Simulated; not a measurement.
# The cost of calculations on KNaBi2O6

The system is a crystal of composition KNaBi2O6. A relaxation of cell and atoms at the r²SCAN level (10 atoms, 4×4×4 k mesh) took 2.4 min, on 1 thread of an Arm Neoverse V2.

Starting cell: 10 atoms, space group Cmmm, edges of 5.882, 5.882 and 4.289 Å, angles of 90°, 90° and 90.5°, 14.84 Å³ per atom. Relaxations of cell and atoms, run with an electronic-structure code. Settings: no spin polarisation.
- PBE (plane waves to 420 eV with PAW; 6×6×10 mesh): 3.3 min on 1 thread of an Arm Neoverse V1; relaxed volume 14.76 Å³/atom, no gap
- r²SCAN (plane waves to 500 eV with PAW; 4×4×4 mesh): 2.4 min on 1 thread of an Arm Neoverse V2; relaxed volume 14.02 Å³/atom, no gap

No cost ratio is given, since the runs differ in hardware and settings.

The r²SCAN run was launched with `dft run input.yaml --threads 1 --pin off --max-ram 3072MiB --backend cpu --events-out ev --progress --plain --runs-dir out`.

Each time is the wall time of a single run on a host shared with other jobs, which makes it rough. The program was a development build of December 2026, and later builds may differ in speed. The results hold for the settings shown, and need not be converged.
